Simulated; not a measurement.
GeNH3OClF at 4 levels of theory: results, times and hardware

GeNH3OClF (SMILES [NH3+][Ge-](=[O])([F])[Cl]) has 8 atoms, and is taken here as neutral and with spin multiplicity 1. A run at the CCSD(T)/def2-SVP level (107 basis functions) took 60 s, on 1 thread of an AMD EPYC (Zen 3). Every run below took under five minutes.

Neighbour distances include: Ge–Cl 2.19 Å, Ge–F 1.75 Å, Ge–O 1.65 Å, Ge–N 2.11 Å. Single points, run with an electronic-structure code. Hardware for each run: 1 thread of an AMD EPYC (Zen 3).

Method   Basis                       Energy (hartree)  Correlation energy (hartree)  HOMO–LUMO gap (eV)  Dipole (D)  Wall time  Notes
PBE0     def2-TZVPD (244 functions)  −2768.39274       –                             6.21                6.90        46 s       also forces
MP2      def2-TZVPP (225 functions)  −2766.72614       −1.15829                      –                   –           28 s       17 frozen orbitals
CCSD(T)  def2-SVP (107 functions)    −2765.80257       −0.95800                      –                   –           60 s       17 frozen orbitals

No ratio to PBE0/def2-TZVPD is drawn for MP2/def2-TZVPP or CCSD(T)/def2-SVP, since the runs differ in settings.

Another geometry was used too. Neighbour distances include: Ge–Cl 2.09 Å, Ge–F 1.77 Å, Ge–O 1.58 Å, Ge–N 2.24 Å. Single point, run with an electronic-structure code. Settings: def2-SVP (107 functions); no search from other starts. r²SCAN-D4 took 7.2 s on 1 thread of an AMD EPYC (Zen 3). Result: energy −2768.18197 hartree, HOMO–LUMO gap 5.05 eV.

The CCSD(T)/def2-SVP run was launched with:
    dft run input.yaml --threads 1 --pin off --max-ram 2610MiB --events-out events.jsonl --progress --plain --runs-dir runs

Times are wall-clock times, each measured once on a host shared with other jobs, which makes it rough. The program was a development build of December 2026, and later builds may differ in speed. Unless noted, its times include a search for a lower state from other starts. Results belong to these settings; their convergence is not shown here.
